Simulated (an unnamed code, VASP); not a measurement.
# What r²SCAN cost for Bi8Te6

The system is a slab of composition Bi8Te6. A relaxation of the atoms at the r²SCAN level (14 atoms, 9×9×1 k mesh) needed 3.8 min in the unnamed code, on 4 threads of an AMD EPYC 9R45 (Zen 5).

Cell: 14 atoms, edges of 4.508, 4.508 and 41.047 Å, angles of 90°, 90° and 120°. Single point with forces and stress, run with VASP 6.6.1. Settings: plane waves to 520 eV with PAW (Bi_d, Te); a 9×9×1 k mesh; no spin polarisation; PBE. Result: no gap, largest force 0.012 eV/Å.

Another structure of this composition, at the start: 14 atoms, edges of 4.466, 4.466 and 42.158 Å, angles of 90°, 90° and 120°. Relaxation of the atoms, computed with the unnamed code. Settings: plane waves to 500 eV with PAW; a 9×9×1 k mesh; no spin polarisation. r²SCAN took 3.8 min on 4 threads of an AMD EPYC 9R45 (Zen 5). Result: no gap.

The r²SCAN run was launched with `dft run input.yaml --threads 4 --pin off --max-ram 10240MiB --backend cpu --events-out ev --progress --plain --runs-dir out`.

Each time is the wall time of a single run on a shared host, where other jobs can slow it. The times of the unnamed code are those of a development build of December 2026. The results hold for the settings shown, and need not be converged.
